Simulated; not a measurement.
# Timings for TiNH5O3: r²SCAN and PBE0

TiNH5O3 has 10 atoms, and is taken here as neutral and with spin multiplicity 3, which need not be its ground state. A run at the PBE0/def2-TZVPD level (250 basis functions) needed 35 s, on 2 threads of an Intel Xeon 6975P-C (Granite Rapids).

Neighbour distances: Ti–O 1.79 Å, Ti–N 1.87 Å, O–H 0.96 Å, N–H 1.02 Å. Single point, run with an electronic-structure code. Settings: def2-TZVPD (250 functions); unrestricted. PBE0 took 35 s on 2 threads of an Intel Xeon 6975P-C (Granite Rapids). Result: energy −1132.55761 hartree.

Another geometry was used too. Neighbour distances: Ti–O 1.80 to 1.81 Å, Ti–N 1.88 Å, O–H 0.96 Å, N–H 1.02 Å. Single point, computed with an electronic-structure code. Settings: def2-SVP (112 functions); unrestricted; no search from other starts. r²SCAN-D4 took 3.9 s on 2 threads of an Intel Xeon 6975P-C (Granite Rapids). Result: energy −1132.44706 hartree.

The PBE0/def2-TZVPD run was launched with `dft run input.yaml --threads 2 --pin off --max-ram 5220MiB --events-out events.jsonl --progress --plain --runs-dir runs`.

Times are wall-clock times, each measured once on a host shared with other jobs, which makes it rough. The times of the program are those of a development build of December 2026. Unless noted, its times include a search for a lower state from other starts. The results hold for the settings shown, and need not be converged.
